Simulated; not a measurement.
# The cost of calculations on CH8AlNO

CH8AlNO has 12 atoms, and is taken here as neutral and with spin multiplicity 1. A run at the CCSD(T)/def2-TZVPP level (247 basis functions) took 2.6 min, on 4 threads of an Intel Xeon at 2.5 GHz.

Neighbour distances include: Al–O 1.74 Å, Al–N 2.03 Å, C–N 1.47 Å, Al–H 1.60 Å. The geometry need not be a minimum. Single points, computed with an electronic-structure code. Each one ran with 4 threads of an Intel Xeon at 2.5 GHz.

| Method | Basis | Energy (hartree) | Correlation energy (hartree) | HOMO–LUMO gap (eV) | Wall time | Notes |
| --- | --- | --- | --- | --- | --- | --- |
| BLYP-D4 | def2-TZVPP (247 functions) | −415.43100 | – | – | 3.1 s |  |
| PBE-D4 | def2-TZVPP (247 functions) | −415.12912 | – | – | 2.8 s |  |
| B97M-V | def2-TZVPP (247 functions) | −415.39335 | – | – | 12 s |  |
| r²SCAN-D4 | def2-TZVPP (247 functions) | −415.35648 | – | – | 5.5 s |  |
| HF | STO-3G (32 functions) | −408.68488 | – | – | 0.63 s |  |
| B3LYP-D4 | def2-TZVPP (247 functions) | −415.52452 | – | – | 4.3 s |  |
| PBE0-D4 | def2-TZVPP (247 functions) | −415.16872 | – | 7.21 | 4.6 s |  |
| ωB97M-V | def2-TZVPP (247 functions) | −415.37935 | – | – | 14 s |  |
| PBE-QIDH | def2-TZVPP (247 functions) | −415.05790 | – | – | 14 s | 8 frozen orbitals |
| MP2 | def2-QZVPP (481 functions) | −414.72452 | −0.79536 | – | 50 s | 8 frozen orbitals |
| RPA@PBE | def2-TZVPP (247 functions) | −415.10232 | −1.23525 | – | 22 s | 8 frozen orbitals |
| CCSD(T) | def2-TZVPP (247 functions) | −414.72088 | −0.80794 | – | 2.6 min | 8 frozen orbitals |

With matching settings and hardware, ωB97M-V/def2-TZVPP took about 4.8 times as long as PBE-D4/def2-TZVPP, PBE-QIDH/def2-TZVPP about 5.0 times and CCSD(T)/def2-TZVPP about 54 times. No ratio to PBE-D4/def2-TZVPP is drawn for MP2/def2-QZVPP or RPA@PBE/def2-TZVPP, because of different settings or possibly different loads on the hosts.

The CCSD(T)/def2-TZVPP run was launched with `dft run in.yaml --threads 4 --pin off --events-out ev --progress --plain --max-ram 9574MiB`.

Each time is the wall time of a single run on a host shared with other jobs, which makes it rough. The times of the program are those of a development build of December 2026. Unless noted, its times include a search for a lower state from other starts. Results belong to these settings; their convergence is not shown here.
